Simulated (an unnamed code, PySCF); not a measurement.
# The cost of calculations on Si2PNH8

Si2PNH8 (SMILES NP([SiH3])[SiH3]) has 12 atoms, and is taken here as neutral and with spin multiplicity 1.

Neighbour distances: Si–P 2.23 to 2.24 Å, P–N 1.72 Å, Si–H 1.46 to 1.47 Å, N–H 1.01 Å. Single points, computed with the unnamed code. Hardware for each run: 1 thread of an Arm Neoverse V2.
- r²SCAN-D4 (def2-SVP, 108 functions; no search from other starts): 3.9 s; energy −979.44952 hartree
- HF (STO-3G, 40 functions): 0.26 s; energy −966.52636 hartree

No ratio is drawn from the two times, since the runs differ in settings.

Another geometry was used too. Neighbour distances: Si–P 2.26 to 2.27 Å, P–N 1.78 Å, Si–H 1.49 to 1.50 Å, N–H 1.02 Å. NMR calculation with field gradients, computed with PySCF 2.14.0 (with in-house routines). Settings: pcSseg-2 (277 functions); density fitting; PBE0. Result: mean H shielding 28.27 ppm, HOMO–LUMO gap 5.68 eV.

The r²SCAN-D4/def2-SVP run was launched with `dft run input.yaml --threads 1 --pin off --max-ram 2610MiB --events-out events.jsonl --progress --plain --runs-dir runs`.

Each time is the wall time of a single run on a host shared with other jobs, which makes it rough. The times of the unnamed code are those of a development build of December 2026. Unless noted, its times include a search for a lower state from other starts. The results hold for the settings shown, and need not be converged.
